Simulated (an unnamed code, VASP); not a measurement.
# Timings for RbKBr2: PBE, G₀W₀@PBE and more

The system is a crystal of composition RbKBr2. A run at the G₀W₀@PBE level (4 atoms, 4×4×4 k mesh) needed 50 min in VASP, with 1 MPI rank on an Intel Xeon 6975P-C (Granite Rapids).

Cell: 4 atoms, space group R-3m, edges of 8.294 Å, angles of 33.5°, 38.66 Å³ per atom. Single points, run with VASP 6.6.1. Settings: no spin polarisation.

| Method | Basis | k mesh | Gap (eV) | Pressure (GPa) | Largest force (eV/Å) | Wall time | Hardware | Notes |
| --- | --- | --- | --- | --- | --- | --- | --- | --- |
| PBE | PAW (Br, K_sv, Rb_sv), 500 eV | 4×4×4 | 4.34 | 0.6 | 0.013 | 2.0 min | 1 MPI rank, Intel Xeon Platinum 8481C (Sapphire Rapids) | also forces and stress |
| r²SCAN | PAW (Br, K_sv, Rb_sv), 520 eV | 6×6×6 | 4.96 | 0.0 | 0.001 | 9.2 min | 1 MPI rank, Intel Xeon 6975P-C (Granite Rapids) | also forces, stress and fields on a grid |
| HSE06 | PAW (Br, K_sv, Rb_sv), 400 eV | 4×4×4 | 5.49 | 0.4 | 0.018 | 1.8 h | 1 MPI rank, AMD EPYC (Zen 5) | also forces and stress |
| G₀W₀@PBE | PAW (Br_GW, K_sv_GW, Rb_sv_GW), 500 eV | 4×4×4 | 6.66 | – | – | 50 min | 1 MPI rank, Intel Xeon 6975P-C (Granite Rapids) | 267 bands; screening to 80 eV; PRECFOCK = Fast |

No ratio to PBE is drawn for r²SCAN, HSE06 or G₀W₀@PBE, since the runs differ in hardware and settings. The 6.66 eV of G₀W₀@PBE is a quasiparticle gap; its starting point has 4.33 eV. The times of r²SCAN and HSE06 include a first step with PBE, which took 2.1 min and 67 s. Of the 50 min for G₀W₀@PBE, the GW step itself took 35 min.

The cell is the same as above. Single points, computed with the unnamed code. Settings: no spin polarisation.

| Method | Basis | k mesh | Gap (eV) | Pressure (GPa) | Largest force (eV/Å) | Hardware | Notes |
| --- | --- | --- | --- | --- | --- | --- | --- |
| PBE | PAW, 420 eV | 6×6×6 | 4.34 | 0.6 | 0.012 | 2 threads, Arm Neoverse V1 | also forces, stress and bands on a path |
| r²SCAN | PAW, 500 eV | 6×6×6 | 4.96 | 0.0 | 0.003 | 2 threads, Arm Neoverse V1 | also forces and stress |
| HSE06 | PAW, 420 eV | 4×4×4 | 5.50 | 0.4 | 0.016 | 4 threads, Arm Neoverse V2 | also forces, stress and bands on a path |
| G₀W₀@PBE | PAW, 420 eV | 4×4×4 | 6.84 | – | – | 2 threads, Arm Neoverse V1 | 581 empty bands; screening to 140 eV; contour deformation |

No ratio to PBE is drawn for r²SCAN, HSE06 or G₀W₀@PBE, since the runs differ in hardware or settings. The 6.84 eV of G₀W₀@PBE is a quasiparticle gap; its starting point has 4.34 eV.

Each step of the G₀W₀@PBE (VASP) run was launched with `mpirun -np 1 vasp_std > vasp.out`.

Times are wall-clock times, each measured once on a shared host, where other jobs can slow it. Gaps are read on the k mesh, which can miss the band edges. The results hold for the settings shown, and need not be converged.
